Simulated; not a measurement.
# MnSi at 2 levels of theory: results, times and hardware

The system is a crystal of composition MnSi. A run at the r²SCAN level (8 atoms, 6×12×6 k mesh) needed 2.1 min, on 1 thread of an Intel Xeon 6975P-C (Granite Rapids).

Starting cell: 8 atoms, space group Pnma, edges of 5.615, 2.839 and 6.131 Å, angles of 90°, 12.21 Å³ per atom. Relaxation of cell and atoms, computed with an electronic-structure code. Further output: populations and fields on a grid. Settings: plane waves to 420 eV with PAW; a 6×12×6 k mesh; spin-polarised. PBE took 3.2 min on 1 thread of an Intel Xeon 6975P-C (Granite Rapids). Result: relaxed volume 12.22 Å³/atom, no gap, net moment 4.71 μB.

Another cell: 8 atoms, space group Pnma, edges of 5.607, 2.837 and 6.146 Å, angles of 90°, 12.22 Å³ per atom. Single point with forces, stress and populations, computed with an electronic-structure code. Settings: plane waves to 500 eV with PAW; a 6×12×6 k mesh; spin-polarised. r²SCAN took 2.1 min on 1 thread of an Intel Xeon 6975P-C (Granite Rapids). Result: no gap, pressure 0.4 GPa, largest force 0.522 eV/Å, net moment 6.43 μB.

The forces show that the atoms are well away from equilibrium.

The r²SCAN run was launched with `dft run input.yaml --threads 1 --pin off --max-ram 2560MiB --backend cpu --events-out ev --progress --plain --runs-dir out`.

Each time is the wall time of a single run on a shared host, where other jobs can slow it. The program was a development build of December 2026, and later builds may differ in speed. With spin, its times can include a search for a lower state. Some runs may not have reached the lowest state. Results belong to these settings; their convergence is not shown here.
